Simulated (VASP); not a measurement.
# What PBE and r²SCAN cost for Cs2LiLaCl6

The system is a crystal of composition Cs2LiLaCl6. A run at the r²SCAN level (10 atoms, 3×3×3 k mesh) needed 3.9 min in VASP, with 1 MPI rank on an Intel Xeon 6975P-C (Granite Rapids). Every run below took under ten minutes.

Cell: 10 atoms, space group Fm-3m, edges of 7.675 Å, angles of 60°, 31.97 Å³ per atom. Single points with forces and stress, run with VASP 6.6.1. Settings: plane waves to 520 eV with PAW (Cl, Cs_sv, La, Li_sv); no spin polarisation.
- LDA (3×3×3 mesh): 3.2 min with 1 MPI rank on an AMD EPYC 7R13 (Zen 3); gap 4.38 eV, largest force 0.133 eV/Å
- PBE-D4 (4×4×4 mesh): 7.0 min with 1 MPI rank on an AMD EPYC 9R45 (Zen 5); gap 4.57 eV, largest force 0.014 eV/Å
- r²SCAN (3×3×3 mesh): 3.9 min with 1 MPI rank on an Intel Xeon 6975P-C (Granite Rapids); gap 5.20 eV, largest force 0.041 eV/Å

No ratio to PBE-D4 is drawn for r²SCAN, since the runs differ in hardware and settings. The gap is 0.82 eV wider with r²SCAN than with LDA. The time of r²SCAN includes a first step with PBE, which took 53 s.

Each step of the r²SCAN run was launched with `mpirun -np 1 vasp_std > vasp.out`.

Times are wall-clock times, each measured once on a host shared with other jobs, which makes it rough. Gaps are read on the k mesh, which can miss the band edges. The results hold for the settings shown, and need not be converged.
